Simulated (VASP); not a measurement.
# BaCdSnF: results and run times by method

The system is a crystal of composition BaCdSnF. A run at the HSE06 level (8 atoms, 3×3×1 k mesh) took 13 min in VASP, with 1 MPI rank on an Intel Xeon Platinum 8488C (Sapphire Rapids).

Cell: 8 atoms, space group P4/nmm, edges of 4.478, 4.478 and 9.526 Å, angles of 90°, 23.88 Å³ per atom. Single points with forces and stress, computed with VASP 6.6.1. Settings: no spin polarisation.
- PBE (plane waves to 600 eV with PAW (Ba_sv, Cd, F, Sn_d); 8×8×4 mesh): 6.6 min with 1 MPI rank on an AMD EPYC (Zen 5); no gap, pressure 6.7 GPa, largest force 0.454 eV/Å
- HSE06 (plane waves to 520 eV with PAW (Ba_sv, Cd, F, Sn_d); 3×3×1 mesh; PRECFOCK = Fast; also fields on a grid): 13 min with 1 MPI rank on an Intel Xeon Platinum 8488C (Sapphire Rapids); no gap, pressure 5.5 GPa, largest force 0.186 eV/Å

No ratio is drawn from the two times, since the runs differ in hardware and settings. The time of HSE06 includes a first step with PBE, which took 62 s.

Each step of the HSE06 run was launched with `mpirun -np 1 vasp_std > vasp.out`.

Times are wall-clock times, each measured once on a host shared with other jobs, which makes it rough. The 3×3×1 mesh is coarse, and a denser one would cost more. The results hold for the settings shown, and need not be converged.
